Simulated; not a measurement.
# How long does B2PLYP take for BH2S?

BH2S has 4 atoms, and is taken here with a charge of +1 and with spin multiplicity 5, which need not be its ground state. A run at the B2PLYP/def2-QZVPP level (187 basis functions) needed 37 s, on 1 thread of an Arm Neoverse V1. Every run below took under a minute.

Neighbour distances: B–S 1.88 Å, B–H 1.20 Å. Single points, run with an electronic-structure code. Settings: def2-QZVPP (187 functions); unrestricted. Each run used 1 thread of an Arm Neoverse V1.

| Method | Energy (hartree) | Wall time | Notes |
| --- | --- | --- | --- |
| BLYP | −423.65049 | 16 s |  |
| PBE | −423.44441 | 10 s |  |
| B97M-V | −423.55396 | 51 s |  |
| r²SCAN | −423.61501 | 27 s |  |
| HF | −422.85388 | 16 s |  |
| B3LYP | −423.67508 | 7.0 s |  |
| PBE0 | −423.47411 | 7.5 s |  |
| ωB97M-V | −423.59417 | 37 s |  |
| B2PLYP | −423.49182 | 37 s | 6 frozen orbitals |

No ratio to PBE is drawn for the higher levels, because of searches for a lower state.

The B2PLYP run was launched with `dft run in.yaml --threads 1 --pin off --events-out ev --progress --plain --max-ram 2393MiB`.

Times are wall-clock times, each measured once on a shared host, where other jobs can slow it. The times of the program are those of a development build of December 2026. Unless noted, its times include a search for a lower state from other starts. Results belong to these settings; their convergence is not shown here.
